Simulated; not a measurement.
# What PBE and r²SCAN cost for In31H2O48

The system is a supercell of composition In31H2O48. A run at the r²SCAN level (81 atoms, 1×1×1 k mesh) finished in 7.3 s, on one NVIDIA H100 GPU and 4 threads of an AMD EPYC 7R13 (Zen 3). Every run below took under ten seconds.

Cell: 81 atoms, edges of 10.289 Å, angles of 90°, 13.45 Å³ per atom. Single points with forces, computed with an electronic-structure code. Settings: a 1×1×1 k mesh; spin-polarised; total moment held. Each one ran with one NVIDIA H100 GPU and 4 threads of an AMD EPYC 7R13 (Zen 3).

| Method | Basis | Gap (eV) | Largest force (eV/Å) | Net moment (μB) | Wall time | Notes |
| --- | --- | --- | --- | --- | --- | --- |
| PBE | PAW (an earlier set), 420 eV | 0.10 | 0.020 | 1.00 | 3.5 s | started from an earlier run |
| r²SCAN | PAW (an earlier set), 500 eV | 0.12 | 0.425 | 1.00 | 7.3 s |  |

No ratio is drawn from the two times, since the runs differ in settings.

Each time is the wall time of a single run on a host shared with other jobs, which makes it rough. Other jobs may have used the GPU too. The times of the program are those of a development build of December 2026. With spin, its times can include a search for a lower state. Gaps lie between the cell's highest filled and lowest empty level on the k mesh. Results belong to these settings; their convergence is not shown here.
